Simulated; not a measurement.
# How long does B3LYP take for GaSiNH8?

GaSiNH8 has 11 atoms, and is taken here as neutral and with spin multiplicity 1. A geometry optimisation at the B3LYP/def2-SVP level (104 basis functions) needed 42 s, on 2 threads of an Arm Neoverse V2.

Neighbour distances at the start include: Ga–N 1.90 Å, Si–N 1.74 Å, Ga–H 1.56 Å, Si–H 1.49 to 1.50 Å. No bond of normal length joins GaSiNH6 and H2, which come within 2.27 Å. Geometry optimisation, computed with an electronic-structure code. Settings: def2-SVP (104 functions). B3LYP took 42 s on 2 threads of an Arm Neoverse V2. Result: energy −2273.59282 hartree, dipole 0.87 D.

Neighbour distances at the start include: Ga–N 1.90 Å, Si–N 1.75 Å, Ga–H 1.57 Å, Si–H 1.50 to 1.51 Å. No bond of normal length joins GaSiNH6 and H2, which come within 2.27 Å. Geometry optimisation, computed with an electronic-structure code. Settings: def2-SVP (104 functions). PBE took 8.5 s on 2 threads of an Intel Xeon Platinum 8559C (Emerald Rapids). Result: energy −2272.97816 hartree, dipole 0.88 D.

The B3LYP run was launched with `dft run input.yaml --threads 2 --pin off --max-ram 3072MiB --backend cpu --events-out ev --progress --plain --runs-dir out`.

Times are wall-clock times, each measured once on a host shared with other jobs, which makes it rough. The program was a development build of December 2026, and later builds may differ in speed. Unless noted, its times include a search for a lower state from other starts. The results hold for the settings shown, and need not be converged.
